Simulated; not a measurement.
How long does r²SCAN take for C4H7ClF2?

C4H7ClF2 (SMILES CC(F)(CF)CCl) has 14 atoms, and is taken here as neutral and with spin multiplicity 1. A run at the r²SCAN-D4/def2-SVP level (137 basis functions) took 2.4 s, on 4 threads of an Arm Neoverse V1. Every run below took under ten seconds.

Neighbour distances: C–Cl 1.78 Å, C–F 1.37 to 1.39 Å, C–C 1.53 Å, C–H 1.09 Å. Single points, computed with an electronic-structure code. Each run used 4 threads of an Arm Neoverse V1.

Method     Basis                     Energy (hartree)  Wall time  Notes
r²SCAN-D4  def2-SVP (137 functions)  −815.89999        2.4 s      no search from other starts
HF         STO-3G (46 functions)     −804.35903        0.20 s

No cost ratio is given, since the runs differ in settings.

The r²SCAN-D4/def2-SVP run was launched with:
    dft run input.yaml --threads 4 --pin off --max-ram 7830MiB --events-out events.jsonl --progress --plain --runs-dir runs

Times are wall-clock times, each measured once on a host shared with other jobs, which makes it rough. The times of the program are those of a development build of December 2026. Unless noted, its times include a search for a lower state from other starts. The results hold for the settings shown, and need not be converged.
